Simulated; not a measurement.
# How long does PBE0 take for Si4O8?

Si4O8 has 12 atoms, and is taken here as neutral and with spin multiplicity 1. A run at the PBE0-D4/def2-TZVP level (396 basis functions) finished in 20 s, on 4 threads of an Arm Neoverse V1, building on an earlier run. Every run below took under a minute.

Neighbour distances: Si–O 1.53 to 1.66 Å. Single points, computed with an electronic-structure code. Settings: def2-TZVP (396 functions); no search from other starts; started from an earlier run. Each one ran with 4 threads of an Arm Neoverse V1.

| Method | Energy (hartree) | HOMO–LUMO gap (eV) | Dipole (D) | Wall time | Notes |
| --- | --- | --- | --- | --- | --- |
| PBE-D4 | −1759.32814 | 3.38 | 0.04 | 9.0 s | also forces |
| r²SCAN-D4 | −1760.13365 | 3.96 | – | 14 s |  |
| PBE0-D4 | −1759.38314 | 5.83 | – | 20 s |  |

No ratio to PBE-D4 is drawn for r²SCAN-D4 or PBE0-D4, since the runs differ in settings.

The PBE0-D4 run was launched with `dft run in.yaml --threads 4 --pin off --events-out ev --progress --plain --max-ram 6963MiB`.

Times are wall-clock times, each measured once on a host shared with other jobs, which makes it rough. The times of the program are those of a development build of December 2026. Results belong to these settings; their convergence is not shown here.
